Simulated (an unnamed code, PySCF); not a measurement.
# What OPBE and PBE0 cost for C5H6Cl2O

C5H6Cl2O (SMILES ClC(Cl)C1=CCOC1) has 14 atoms, and is taken here as neutral and with spin multiplicity 1. A TDDFT calculation at the PBE0/def2-SVPD level (225 basis functions) took 42 s in PySCF, on 1 thread of an Arm Neoverse V2.

Neighbour distances: C–Cl 1.79 Å, C–O 1.42 Å, C–C 1.33 to 1.50 Å, C–H 1.07 to 1.10 Å. TDDFT calculations with polarisability, run with PySCF 2.14.0 (with in-house routines). Settings: def2-SVPD (225 functions); density fitting. Each one ran with 1 thread of an Arm Neoverse V2.
- OPBE (3 singlets and 2 triplets): 44 s; lowest singlet excitation 4.06 eV, HOMO–LUMO gap 3.89 eV
- PBE0 (6 singlets and 2 triplets): 42 s; lowest singlet excitation 5.26 eV, HOMO–LUMO gap 6.28 eV
- ωB97X (3 singlets and 2 triplets): 48 s; lowest singlet excitation 6.09 eV, HOMO–LUMO gap 10.81 eV

On like hardware and at like settings, ωB97X took about 1.1 times as long as OPBE. No ratio to OPBE is drawn for PBE0, since the runs differ in settings.

Neighbour distances: C–Cl 1.79 Å, C–O 1.42 Å, C–C 1.33 to 1.50 Å, C–H 1.07 to 1.10 Å. Single point, computed with the unnamed code. Settings: def2-SVP (150 functions); no search from other starts. r²SCAN-D4 result: energy −1189.02864 hartree.

The r²SCAN-D4/def2-SVP run was launched with `dft run input.yaml --threads 4 --pin off --max-ram 7830MiB --events-out events.jsonl --progress --plain --runs-dir runs`.

Each time is the wall time of a single run on a shared host, where other jobs can slow it. The unnamed code was a development build of December 2026. The results hold for the settings shown, and need not be converged.
